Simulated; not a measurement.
# How long does CCSD(T) take for InHOCl?

InHOCl has 4 atoms, and is taken here with a charge of −1 and with spin multiplicity 1. A run at the CCSD(T)/def2-TZVPPD level (164 basis functions) took 58 s, on 2 threads of an Arm Neoverse V1. Every run below took under a minute.

Neighbour distances: In–O 1.91 Å, Cl–H 1.29 Å. No bond of normal length joins InO and HCl, which come within 3.90 Å. Single points, run with an electronic-structure code. Settings: def2-TZVPPD (164 functions); core potential. Each one ran with 2 threads of an Arm Neoverse V1.
- PBE-D4: 2.3 s; energy −725.99470 hartree
- r²SCAN-D4: 4.1 s; energy −726.24673 hartree
- B3LYP-D4: 2.8 s; energy −726.33822 hartree
- PBE0-D4: 2.7 s; energy −726.00685 hartree, HOMO–LUMO gap 2.74 eV
- ωB97M-V: 9.0 s; energy −726.13986 hartree
- CCSD(T) (10 frozen orbitals): 58 s; energy −724.98655 hartree, correlation energy −0.80339 hartree

With matching settings and hardware, r²SCAN-D4 took about 1.8 times as long as PBE-D4, ωB97M-V about 4.0 times and CCSD(T) about 26 times.

The CCSD(T) run was launched with `dft run in.yaml --threads 2 --pin off --events-out ev --progress --plain --max-ram 4352MiB`.

Each time is the wall time of a single run on a host shared with other jobs, which makes it rough. The program was a development build of December 2026, and later builds may differ in speed. Unless noted, its times include a search for a lower state from other starts. The results hold for the settings shown, and need not be converged.
